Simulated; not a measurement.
# C4H10CaO: results and run times by method

C4H10CaO has 16 atoms, and is taken here as neutral and with spin multiplicity 1. A run at the r²SCAN-D4/def2-SVP level (144 basis functions) took 14 s, on 2 threads of an AMD EPYC (Zen 3).

Neighbour distances include: Ca–O 1.86 Å, Ca–C 2.54 to 2.97 Å, C–C 1.33 to 1.50 Å, Ca–H 1.70 to 2.59 Å. Single points, computed with an electronic-structure code. Hardware for each run: 2 threads of an AMD EPYC (Zen 3).

| Method | Basis | Energy (hartree) | Wall time | Notes |
| --- | --- | --- | --- | --- |
| r²SCAN-D4 | def2-SVP (144 functions) | −910.80422 | 14 s | no search from other starts |
| HF | STO-3G (48 functions) | −899.03941 | 2.1 s |  |

No cost ratio is given, since the runs differ in settings.

The r²SCAN-D4/def2-SVP run was launched with `dft run input.yaml --threads 2 --pin off --max-ram 4350MiB --events-out events.jsonl --progress --plain --runs-dir runs`.

Times are wall-clock times, each measured once on a shared host, where other jobs can slow it. The times of the program are those of a development build of December 2026. Unless noted, its times include a search for a lower state from other starts. The results hold for the settings shown, and need not be converged.
